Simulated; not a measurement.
Timings for Al2N: PBE and r²SCAN

The system is a crystal of composition Al2N. A run at the r²SCAN level (6 atoms, 12×12×4 k mesh) took 17 s, on 1 thread of an Intel Xeon at 2.7 GHz. Every run below took under five minutes.

Cell: 6 atoms, space group P3m1, edges of 3.092, 3.092 and 9.572 Å, angles of 90°, 90° and 120°, 13.21 Å³ per atom. Single points with forces and stress, run with an electronic-structure code. Settings: a 12×12×4 k mesh; no spin polarisation. Hardware for each run: 1 thread of an Intel Xeon at 2.7 GHz.

Method  Basis        Gap (eV)  Pressure (GPa)  Largest force (eV/Å)  Wall time  Notes
PBE     PAW, 420 eV  none      0.0             0.001                 2.4 min    also bands on a path, DOS, Bader charges, populations and fields on a grid
r²SCAN  PAW, 500 eV  none      −3.3            0.167                 17 s

No cost ratio is given, since the runs differ in settings.

The r²SCAN run was launched with:
    dft run input.yaml --threads 1 --pin off --max-ram 2560MiB --backend cpu --events-out ev --progress --plain --runs-dir out

Each time is the wall time of a single run on a shared host, where other jobs can slow it. The times of the program are those of a development build of December 2026. Results belong to these settings; their convergence is not shown here.
